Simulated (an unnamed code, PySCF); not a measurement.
# How long does PBE0 take for C4H5FO2?

C4H5FO2 (SMILES O=C1COCC1F) has 12 atoms, and is taken here as neutral and with spin multiplicity 1. An NMR calculation at the PBE0/pcSseg-1 level (144 basis functions) needed 5.9 s in PySCF, on 1 thread of an AMD EPYC 9R45 (Zen 5).

Neighbour distances: C–F 1.37 Å, C–O 1.19 to 1.41 Å, C–C 1.51 to 1.54 Å, C–H 1.09 to 1.10 Å. Single points, computed with the unnamed code. Hardware for each run: 2 threads of an Intel Xeon.

| Method | Basis | Energy (hartree) | Notes |
| --- | --- | --- | --- |
| r²SCAN-D4 | def2-SVP (123 functions) | −405.17328 | no search from other starts |
| HF | STO-3G (40 functions) | −398.24132 |  |

Neighbour distances: C–F 1.37 Å, C–O 1.19 to 1.41 Å, C–C 1.51 to 1.54 Å, C–H 1.09 to 1.10 Å. NMR calculation, computed with PySCF 2.14.0 (with in-house routines). Settings: pcSseg-1 (144 functions); density fitting. PBE0 took 5.9 s on 1 thread of an AMD EPYC 9R45 (Zen 5). Result: mean C shielding 72.8 ppm, mean H shielding 27.24 ppm, HOMO–LUMO gap 6.11 eV.

The r²SCAN-D4/def2-SVP run was launched with `dft run input.yaml --threads 2 --pin off --max-ram 4350MiB --events-out events.jsonl --progress --plain --runs-dir runs`.

Each time is the wall time of a single run on a host shared with other jobs, which makes it rough. The unnamed code was a development build of December 2026. The results hold for the settings shown, and need not be converged.
